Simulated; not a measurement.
CHFI: results and run times by method

CHFI has 4 atoms, and is taken here with a charge of −1 and with spin multiplicity 1. A run at the CCSD(T)/def2-TZVPPD level (153 basis functions) finished in 57 s, on 2 threads of an Arm Neoverse V1. Every run below took under a minute.

Neighbour distances: C–I 2.36 Å, C–F 1.34 Å, I–H 2.00 Å. Single points, run with an electronic-structure code. Settings: def2-TZVPPD (153 functions); core potential. Each one ran with 2 threads of an Arm Neoverse V1.

Method     Energy (hartree)  Correlation energy (hartree)  HOMO–LUMO gap (eV)  Wall time  Notes
PBE-D4     −436.03490        –                             –                   2.3 s
r²SCAN-D4  −436.22874        –                             –                   4.9 s
B3LYP-D4   −436.28344        –                             –                   2.8 s
PBE0-D4    −436.04411        –                             2.12                2.6 s
ωB97M-V    −436.11061        –                             –                   20 s
CCSD(T)    −435.37007        −0.94577                      –                   57 s       6 frozen orbitals

On like hardware and at like settings, r²SCAN-D4 took about 2.1 times as long as PBE-D4, ωB97M-V about 8.5 times and CCSD(T) about 25 times. The highest filled level lies above zero in at least one run, where the extra charge is then held only by the finite basis.

The CCSD(T) run was launched with:
    dft run in.yaml --threads 2 --pin off --events-out ev --progress --plain --max-ram 4352MiB

Times are wall-clock times, each measured once on a shared host, where other jobs can slow it. The program was a development build of December 2026, and later builds may differ in speed. Unless noted, its times include a search for a lower state from other starts. Results belong to these settings; their convergence is not shown here.
